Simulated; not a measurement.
# The cost of calculations on BaBrF

The system is a crystal of composition BaBrF. A relaxation of cell and atoms at the r²SCAN+rVV10 level (6 atoms, 6×6×4 k mesh) finished in 41 s, on 2 threads of an Intel Xeon Platinum 8488C (Sapphire Rapids). Every run below took under a minute.

Starting cell: 6 atoms, space group P6_3/mmc, edges of 4.758, 4.758 and 7.305 Å, angles of 90°, 90° and 120°, 23.87 Å³ per atom. Relaxation of cell and atoms, computed with an electronic-structure code. Settings: plane waves to 500 eV with PAW; a 6×6×4 k mesh; no spin polarisation. r²SCAN+rVV10 took 41 s on 2 threads of an Intel Xeon Platinum 8488C (Sapphire Rapids). Result: relaxed volume 24.32 Å³/atom, gap 2.47 eV.

Starting cell: 6 atoms, space group P6_3/mmc, edges of 4.122, 4.122 and 10.500 Å, angles of 90°, 90° and 120°, 25.75 Å³ per atom. Relaxation of cell and atoms, computed with an electronic-structure code. Settings: plane waves to 420 eV with PAW; a 6×6×2 k mesh; no spin polarisation. PBEsol took 28 s on 2 threads of an Intel Xeon Platinum 8488C (Sapphire Rapids). Result: relaxed volume 23.87 Å³/atom, gap 1.95 eV.

The r²SCAN+rVV10 run was launched with `dft run input.yaml --threads 2 --pin off --max-ram 2211MiB --backend cpu --events-out ev --progress --plain --runs-dir out`.

Times are wall-clock times, each measured once on a host shared with other jobs, which makes it rough. The times of the program are those of a development build of December 2026. Gaps are read on the k mesh, which can miss the band edges. The results hold for the settings shown, and need not be converged.
